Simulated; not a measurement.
# What PBE and CCSD(T) cost for CH3LiNO

CH3LiNO has 7 atoms, and is taken here with a charge of +1 and with spin multiplicity 1. A run at the CCSD(T)/def2-TZVPPD level (187 basis functions) needed 39 s, on 2 threads of an Arm Neoverse V1. Every run below took under a minute.

Neighbour distances include: C–O 1.24 Å, C–N 1.31 Å, Li–O 1.73 Å, N–H 1.01 Å. Single points, computed with an electronic-structure code. Each one ran with 2 threads of an Arm Neoverse V1.

| Method | Basis | Energy (hartree) | Correlation energy (hartree) | HOMO–LUMO gap (eV) | Wall time | Notes |
| --- | --- | --- | --- | --- | --- | --- |
| BLYP-D4 | def2-TZVPPD (187 functions) | −177.29973 | – | – | 2.3 s |  |
| PBE-D4 | def2-TZVPPD (187 functions) | −177.11995 | – | – | 1.9 s |  |
| B97M-V | def2-TZVPPD (187 functions) | −177.32715 | – | – | 8.5 s |  |
| r²SCAN-D4 | def2-TZVPPD (187 functions) | −177.24094 | – | – | 3.6 s |  |
| HF | STO-3G (23 functions) | −173.97028 | – | – | 0.10 s |  |
| B3LYP-D4 | def2-TZVPPD (187 functions) | −177.34882 | – | – | 2.9 s |  |
| PBE0-D4 | def2-TZVPPD (187 functions) | −177.12690 | – | 8.51 | 2.4 s |  |
| ωB97M-V | def2-TZVPPD (187 functions) | −177.26791 | – | – | 8.0 s |  |
| B2PLYP | def2-TZVPPD (187 functions) | −177.20629 | – | – | 4.7 s | 3 frozen orbitals |
| MP2 | def2-QZVPPD (326 functions) | −177.00985 | −0.67035 | – | 11 s | 3 frozen orbitals |
| CCSD(T) | def2-TZVPPD (187 functions) | −177.00125 | −0.66966 | – | 39 s | 3 frozen orbitals |

With matching settings and hardware, ωB97M-V/def2-TZVPPD took about 4.3 times as long as PBE-D4/def2-TZVPPD, B2PLYP/def2-TZVPPD about 2.5 times and CCSD(T)/def2-TZVPPD about 21 times. No ratio to PBE-D4/def2-TZVPPD is drawn for MP2/def2-QZVPPD, since the runs differ in settings.

The CCSD(T)/def2-TZVPPD run was launched with `dft run in.yaml --threads 2 --pin off --events-out ev --progress --plain --max-ram 5222MiB`.

Each time is the wall time of a single run on a host shared with other jobs, which makes it rough. The times of the program are those of a development build of December 2026. Unless noted, its times include a search for a lower state from other starts. Results belong to these settings; their convergence is not shown here.
